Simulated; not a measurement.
# The cost of calculations on NaAlHSOBr

NaAlHSOBr has 6 atoms, and is taken here as neutral and with spin multiplicity 1. A run at the CCSD(T)/def2-SVP level (102 basis functions) finished in 39 s, on 2 threads of an AMD EPYC (Zen 3). Every run below took under a minute.

Neighbour distances include: Al–Br 2.27 Å, Al–S 2.09 Å, Na–S 2.63 Å, Na–Al 2.90 Å. Single points, run with an electronic-structure code. Each one ran with 2 threads of an AMD EPYC (Zen 3).

| Method | Basis | Energy (hartree) | Correlation energy (hartree) | HOMO–LUMO gap (eV) | Dipole (D) | Wall time | Notes |
| --- | --- | --- | --- | --- | --- | --- | --- |
| PBE0 | def2-TZVPD (230 functions) | −3452.46727 | – | 4.81 | 8.25 | 40 s | also forces |
| MP2 | def2-TZVPP (209 functions) | −3450.40602 | −0.93185 | – | – | 21 s | 21 frozen orbitals |
| CCSD(T) | def2-SVP (102 functions) | −3449.42404 | −0.64049 | – | – | 39 s | 21 frozen orbitals |

No ratio to PBE0/def2-TZVPD is drawn for MP2/def2-TZVPP or CCSD(T)/def2-SVP, since the runs differ in settings.

Another geometry was used too. Neighbour distances include: Al–Br 2.27 Å, Al–S 2.12 Å, Na–S 2.54 Å, Na–Al 2.93 Å. Single point, run with an electronic-structure code. Settings: def2-SVP (102 functions); no search from other starts. r²SCAN-D4 took 6.0 s on 2 threads of an AMD EPYC (Zen 3). Result: energy −3452.38497 hartree.

The CCSD(T)/def2-SVP run was launched with `dft run input.yaml --threads 2 --pin off --max-ram 4350MiB --events-out events.jsonl --progress --plain --runs-dir runs`.

Each time is the wall time of a single run on a shared host, where other jobs can slow it. The times of the program are those of a development build of December 2026. Unless noted, its times include a search for a lower state from other starts. Results belong to these settings; their convergence is not shown here.
